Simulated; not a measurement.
# C3H9FSn at 2 levels of theory: results, times and hardware

C3H9FSn (SMILES [CH3][Sn]([CH3])([CH3])[F]) has 14 atoms, and is taken here as neutral and with spin multiplicity 3, which need not be its ground state. A run at the PBE0/def2-SVPD level (187 basis functions) took 2.5 min, on 2 threads of an Intel Xeon at 2.5 GHz (Skylake/Cascade Lake).

Neighbour distances: Sn–F 1.96 Å, Sn–C 2.14 Å, C–H 1.10 Å. Single point, run with an electronic-structure code. Settings: def2-SVPD (187 functions); unrestricted; core potential. PBE0 took 2.5 min on 2 threads of an Intel Xeon at 2.5 GHz (Skylake/Cascade Lake). Result: energy −433.27937 hartree.

Another geometry was used too. Neighbour distances: Sn–F 1.99 Å, Sn–C 2.20 Å, C–H 1.08 Å. Single point, run with an electronic-structure code. Settings: def2-SVP (127 functions); unrestricted; no search from other starts; core potential. r²SCAN-D4 took 13 s on 2 threads of an Intel Xeon at 2.5 GHz (Skylake/Cascade Lake). Result: energy −433.48199 hartree.

The PBE0/def2-SVPD run was launched with `dft run input.yaml --threads 2 --pin off --max-ram 4350MiB --events-out events.jsonl --progress --plain --runs-dir runs`.

Each time is the wall time of a single run on a shared host, where other jobs can slow it. The program was a development build of December 2026, and later builds may differ in speed. Unless noted, its times include a search for a lower state from other starts. The results hold for the settings shown, and need not be converged.
